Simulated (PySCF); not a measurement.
# How long does PBE0 take for C3H12O2Si2?

C3H12O2Si2 (SMILES CO[SiH](C[SiH3])OC) has 19 atoms, and is taken here as neutral and with spin multiplicity 1. An NMR calculation at the PBE0/pcSseg-1 level (193 basis functions) took 29 s in PySCF, on 1 thread of an Arm Neoverse V1. Every run below took under a minute.

Neighbour distances include: Si–O 1.65 to 1.66 Å, Si–C 1.87 to 1.88 Å, C–O 1.40 Å, Si–H 1.49 to 1.50 Å. NMR calculations, run with PySCF 2.14.0 (with in-house routines). Settings: pcSseg-1 (193 functions); density fitting. Each run used 1 thread of an Arm Neoverse V1.

| Method | Mean C shielding (ppm) | Mean H shielding (ppm) | HOMO–LUMO gap (eV) | Wall time | Notes |
| --- | --- | --- | --- | --- | --- |
| CAM-B3LYP | 152.0 | 28.23 | 10.94 | 38 s |  |
| PBE0 | 154.0 | 28.14 | 8.63 | 29 s | also field gradients |

No ratio is drawn from the two times, since the runs differ in settings.

Times are wall-clock times, each measured once on a host shared with other jobs, which makes it rough. The results hold for the settings shown, and need not be converged.
